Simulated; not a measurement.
# The cost of calculations on BeGa32Sb32

The system is a supercell of composition BeGa32Sb32 with a charge of +1 per cell. A run at the HSE06 level (65 atoms, 1×1×1 shifted k mesh) finished in 3.0 min, on one NVIDIA GB300 GPU and 8 threads of an Arm Neoverse V2. Every run below took under five minutes.

Cell: 65 atoms, edges of 12.227 Å, angles of 90°, 28.12 Å³ per atom. Single point with forces, populations and analysis of states, computed with an electronic-structure code. Settings: plane waves to 420 eV with PAW; a 1×1×1 shifted k mesh; spin-polarised; symmetry off. HSE06 took 3.0 min on one NVIDIA GB300 GPU and 8 threads of an Arm Neoverse V2. Result: largest force 0.070 eV/Å.

At one k point in this cell, the results of HSE06 may be off.

Starting cell: 65 atoms, edges of 12.227 Å, angles of 90°, 28.12 Å³ per atom. Its atoms' positions may differ from those above. Relaxation of the atoms, computed with an electronic-structure code. Further output: populations. Settings: plane waves to 420 eV with PAW; a 1×1×1 shifted k mesh; spin-polarised; symmetry off. PBEsol took 32 s on one NVIDIA GB300 GPU and 8 threads of an Arm Neoverse V2. Result: gap 0.19 eV, net moment 1.00 μB.

The HSE06 run was launched with `dft run in.yaml --threads 8 --pin off --max-ram 118750MiB --runs-dir r --events-out ev --progress --plain --backend cuda --devices 0,`.

Each time is the wall time of a single run on a shared host, where other jobs can slow it. Other jobs may have used the GPU too. The times of the program are those of a development build of December 2026. With spin, its times can include a search for a lower state. Gaps lie between the cell's highest filled and lowest empty level on the k mesh. The results hold for the settings shown, and need not be converged.
